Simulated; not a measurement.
# How long does r²SCAN take for C3H2FSn?

C3H2FSn (SMILES C=C=[C]=[Sn+][F]) has 7 atoms, and is taken here with a charge of +1 and with spin multiplicity 3, which need not be its ground state. A run at the r²SCAN-D4/def2-SVP level (92 basis functions) finished in 5.7 s, on 1 thread of an Arm Neoverse V1. Every run below took under a minute.

Neighbour distances: Sn–F 2.09 Å, Sn–C 2.34 Å, C–C 1.28 to 1.31 Å, C–H 1.08 to 1.09 Å. Single points, run with an electronic-structure code. Settings: unrestricted. Each run used 1 thread of an Arm Neoverse V1.

| Method | Basis | Energy (hartree) | Wall time | Notes |
| --- | --- | --- | --- | --- |
| r²SCAN-D4 | def2-SVP (92 functions) | −429.04844 | 5.7 s | no search from other starts; core potential |
| HF | STO-3G (49 functions) | −6174.36245 | 9.9 s |  |

No cost ratio is given, since the runs differ in settings. ⟨S²⟩ of the unrestricted determinant reaches 2.67, against 2.00 for a pure spin state.

The r²SCAN-D4/def2-SVP run was launched with `dft run input.yaml --threads 1 --pin off --max-ram 2610MiB --events-out events.jsonl --progress --plain --runs-dir runs`.

Each time is the wall time of a single run on a host shared with other jobs, which makes it rough. The times of the program are those of a development build of December 2026. Unless noted, its times include a search for a lower state from other starts. The results hold for the settings shown, and need not be converged.
